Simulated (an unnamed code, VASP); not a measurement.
# What r²SCAN cost for BaNb

The system is a crystal of composition BaNb. A relaxation of cell and atoms at the r²SCAN level (2 atoms, 9×9×7 k mesh) took 2.0 min in the unnamed code, on 1 thread of an Intel Xeon at 2.5 GHz (Skylake/Cascade Lake).

Starting cell: 2 atoms, space group P4/mmm, edges of 3.661, 3.661 and 4.979 Å, angles of 90°, 33.37 Å³ per atom. Relaxation of cell and atoms, run with the unnamed code. Further output: fields on a grid. Settings: plane waves to 500 eV with PAW; a 9×9×7 k mesh; no spin polarisation. r²SCAN took 2.0 min on 1 thread of an Intel Xeon at 2.5 GHz (Skylake/Cascade Lake). Result: relaxed volume 27.29 Å³/atom, no gap.

Starting cell: 2 atoms, space group P4/mmm, edges of 3.496, 3.496 and 4.583 Å, angles of 90°, 28.01 Å³ per atom. Relaxation of cell and atoms, computed with VASP 6.6.1. Settings: plane waves to 500 eV with PAW (Ba_sv, Nb_sv); a 16×16×12 k mesh; no spin polarisation; PBE. Result: relaxed volume 28.17 Å³/atom, no gap.

The r²SCAN run was launched with `dft run input.yaml --threads 1 --pin off --max-ram 2048MiB --backend cpu --events-out ev --progress --plain --runs-dir out`.

Times are wall-clock times, each measured once on a shared host, where other jobs can slow it. The unnamed code was a development build of December 2026, and later builds may differ in speed. Results belong to these settings; their convergence is not shown here.
